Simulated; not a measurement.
# Ba2CdIn: results and run times by method

The system is a crystal of composition Ba2CdIn. A relaxation of cell and atoms at the r²SCAN level (4 atoms, 10×10×10 k mesh) took 69 s, on 1 thread of an Arm Neoverse V2.

Starting cell: 4 atoms, space group Fm-3m, edges of 6.021 Å, angles of 60°, 38.59 Å³ per atom. Relaxations of cell and atoms, computed with an electronic-structure code. Settings: a 10×10×10 k mesh; no spin polarisation.
- PBE (plane waves to 420 eV with PAW): 27 s on 1 thread of an Intel Xeon Platinum 8488C (Sapphire Rapids); relaxed volume 38.73 Å³/atom, no gap
- r²SCAN (plane waves to 500 eV with PAW): 69 s on 1 thread of an Arm Neoverse V2; relaxed volume 38.46 Å³/atom, no gap

No cost ratio is given, since the runs differ in hardware and settings.

The r²SCAN run was launched with `dft run input.yaml --threads 1 --pin off --max-ram 2560MiB --backend cpu --events-out ev --progress --plain --runs-dir out`.

Times are wall-clock times, each measured once on a host shared with other jobs, which makes it rough. The times of the program are those of a development build of December 2026. The results hold for the settings shown, and need not be converged.
